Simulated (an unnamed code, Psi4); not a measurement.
Timings for InICl2: CCSD(T) and more

InICl2 (SMILES [Cl][In]([Cl])[I]) has 4 atoms, and is taken here as neutral and with spin multiplicity 1. A run at the CCSD(T)/def2-TZVPP level (184 basis functions) took 92 s in the unnamed code, on 4 threads of an Arm Neoverse V1.

Neighbour distances: In–I 2.62 Å, In–Cl 2.30 Å. Single points, computed with the unnamed code. Settings: core potential. Each one ran with 4 threads of an Arm Neoverse V1.

Method      Basis                       Energy (hartree)  Correlation energy (hartree)  HOMO–LUMO gap (eV)  Dipole (D)  Wall time  Notes
LDA         def2-TZVPP (184 functions)  −1404.73177       –                             3.25                –           1.1 s
revPBE-D4   def2-TZVPP (184 functions)  −1408.36187       –                             3.45                –           1.6 s
B97M-V      def2-TZVPP (184 functions)  −1408.18237       –                             3.92                –           7.5 s
r²SCAN-D4   def2-TZVPP (184 functions)  −1408.56415       –                             3.87                1.31        4.8 s      also forces
HSE06-D4    def2-TZVPP (184 functions)  −1408.13346       –                             4.61                –           3.2 s
PBE0-D4     def2-TZVPP (184 functions)  −1408.15139       –                             5.37                –           2.8 s
r²SCANh-D4  def2-TZVPP (184 functions)  −1408.53794       –                             4.59                –           5.5 s
PBE-QIDH    def2-TZVPP (184 functions)  −1407.62494       –                             –                   –           4.9 s      18 frozen orbitals
MP2         def2-QZVPP (304 functions)  −1406.63876       −1.53630                      –                   –           9.0 s      18 frozen orbitals
RPA@PBE     def2-TZVPP (184 functions)  −1406.60393       −1.58792                      –                   –           4.7 s      18 frozen orbitals
CCSD(T)     def2-TZVPP (184 functions)  −1406.23939       −1.16486                      –                   –           92 s       18 frozen orbitals

On like hardware and at like settings, PBE-QIDH/def2-TZVPP took about 4.4 times as long as LDA/def2-TZVPP, RPA@PBE/def2-TZVPP about 4.3 times and CCSD(T)/def2-TZVPP about 83 times. No ratio to LDA/def2-TZVPP is drawn for r²SCAN-D4/def2-TZVPP or MP2/def2-QZVPP, since the runs differ in settings.

Neighbour distances: In–I 2.62 Å, In–Cl 2.30 Å. Single points, computed with Psi4 1.11. Settings: density fitting; core potential. Each one ran with 2 threads of an Intel Xeon 6975P-C (Granite Rapids).

Method     Basis                       Energy (hartree)  Correlation energy (hartree)  HOMO–LUMO gap (eV)  Dipole (D)  Notes
PBE-D4     def2-TZVPP (184 functions)  −1408.05211       –                             3.41                1.35
r²SCAN-D4  def2-TZVPP (184 functions)  −1408.56400       –                             3.89                1.36
B3LYP-D4   def2-TZVPP (184 functions)  −1408.63059       –                             4.84                1.39
MP2        def2-QZVPP (304 functions)  −1406.63832       −1.53602                      –                   –           18 frozen orbitals; density fitting for correlation
CCSD(T)    def2-TZVPP (184 functions)  −1406.24010       −1.16571                      –                   –           18 frozen orbitals; density fitting for correlation

No ratio to PBE-D4/def2-TZVPP is drawn for the higher levels, since the runs differ in settings.

The CCSD(T)/def2-TZVPP (unnamed code) run was launched with:
    dft run in.yaml --threads 4 --pin off --events-out ev --progress --plain --max-ram 10444MiB

Times are wall-clock times, each measured once on a host shared with other jobs, which makes it rough. The times of the unnamed code are those of a development build of December 2026. Unless noted, its times include a search for a lower state from other starts. The results hold for the settings shown, and need not be converged.
